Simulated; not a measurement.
How long does CCSD(T) take for C2W2?

C2W2 has 4 atoms, and is taken here as neutral and with spin multiplicity 1. A run at the CCSD(T)/def2-TZVPP level (174 basis functions) took 22 s, on 4 threads of an Arm Neoverse V1, building on an earlier run. Every run below took under a minute.

Neighbour distances: W–W 2.57 Å, W–C 1.86 Å. Single points, run with an electronic-structure code. Settings: no search from other starts; core potential; started from an earlier run. Each one ran with 4 threads of an Arm Neoverse V1.

Method     Basis                       Energy (hartree)  Correlation energy (hartree)  HOMO–LUMO gap (eV)  Dipole (D)  Wall time  Notes
BLYP-D4    def2-TZVP (142 functions)   −210.19034        –                             0.15                –           1.7 s
PBE-D4     def2-TZVP (142 functions)   −210.21528        –                             0.07                –           1.4 s
r²SCAN-D4  def2-TZVP (142 functions)   −210.22496        –                             0.49                0.60        4.3 s      also forces
HSE06-D4   def2-TZVP (142 functions)   −210.07683        –                             1.22                –           2.0 s
LC-ωPBE    def2-TZVP (142 functions)   −210.09090        –                             6.69                –           4.4 s
PBE0-D4    def2-TZVP (142 functions)   −210.08050        –                             1.99                –           1.9 s
MP2        def2-TZVP (142 functions)   −209.43268        −1.19684                      –                   –           1.5 s      2 frozen orbitals
RPA@PBE    def2-TZVP (142 functions)   −209.72409        −1.55502                      –                   –           5.5 s      2 frozen orbitals
CCSD(T)    def2-TZVPP (174 functions)  −209.54109        −1.29747                      –                   –           22 s       2 frozen orbitals

No ratio to PBE-D4/def2-TZVP is drawn for the higher levels, because of different settings or a start from an earlier run.

The CCSD(T)/def2-TZVPP run was launched with:
    dft run in.yaml --threads 4 --pin off --events-out ev --progress --plain --max-ram 3916MiB

Times are wall-clock times, each measured once on a shared host, where other jobs can slow it. The times of the program are those of a development build of December 2026. The results hold for the settings shown, and need not be converged.
